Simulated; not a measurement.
The cost of calculations on C6H6GeN2O2

C6H6GeN2O2 has 17 atoms, and is taken here with a charge of −1 and with spin multiplicity 2. A run at the B3LYP-D4/def2-TZVP level (394 basis functions) needed 85 s, on 4 threads of an Arm Neoverse N1, building on an earlier run.

Neighbour distances include: Ge–N 1.85 Å, Ge–C 1.94 Å, C–O 1.18 Å, C–N 1.22 Å. Single points, run with an electronic-structure code. Settings: def2-TZVP (394 functions); unrestricted; no search from other starts. Each one ran with 4 threads of an Arm Neoverse N1.

Method    Energy (hartree)  Wall time  Notes
PBE-D4    −2568.56300       23 s       started from an earlier run
B3LYP-D4  −2569.49975       85 s       started from an earlier run
PBE0-D4   −2568.60487       73 s

No ratio to PBE-D4 is drawn for B3LYP-D4 or PBE0-D4, because of different settings or a start from an earlier run. The highest filled level lies above zero in at least one run, where the extra charge is then held only by the finite basis.

The B3LYP-D4 run was launched with:
    dft run in.yaml --threads 4 --pin off --events-out ev --progress --plain --max-ram 6963MiB

Times are wall-clock times, each measured once on a host shared with other jobs, which makes it rough. The program was a development build of December 2026, and later builds may differ in speed. Results belong to these settings; their convergence is not shown here.
